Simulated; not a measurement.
# How long does HSE06 take for ThO2?

The system is a crystal of composition ThO2. A run at the HSE06 level (3 atoms, 6×6×4 k mesh) needed 45 s, on 2 threads of an Arm Neoverse V1. Every run below took under a minute.

Cell: 3 atoms, space group P-3m1, edges of 3.736, 3.736 and 6.091 Å, angles of 90°, 90° and 120°, 24.54 Å³ per atom. Single points with forces, stress, populations and fields on a grid, run with an electronic-structure code. Settings: no spin polarisation. Each run used 2 threads of an Arm Neoverse V1.
- PBE (plane waves to 420 eV with PAW; 8×8×4 mesh; also bands on a path, DOS and Bader charges): 17 s; gap 4.41 eV, pressure 0.0 GPa, largest force 0.001 eV/Å
- r²SCAN (plane waves to 500 eV with PAW; 8×8×4 mesh): 4.6 s; gap 4.88 eV, pressure −0.7 GPa, largest force 0.079 eV/Å
- HSE06 (plane waves to 420 eV with PAW; 6×6×4 mesh): 45 s; gap 5.74 eV, pressure −2.0 GPa, largest force 0.208 eV/Å

No ratio to PBE is drawn for r²SCAN or HSE06, since the runs differ in settings.

The HSE06 run was launched with `dft run input.yaml --threads 2 --pin off --max-ram 3072MiB --backend cpu --events-out ev --progress --plain --runs-dir out`.

Each time is the wall time of a single run on a shared host, where other jobs can slow it. The program was a development build of December 2026, and later builds may differ in speed. Gaps are read on the k mesh, which can miss the band edges. The results hold for the settings shown, and need not be converged.
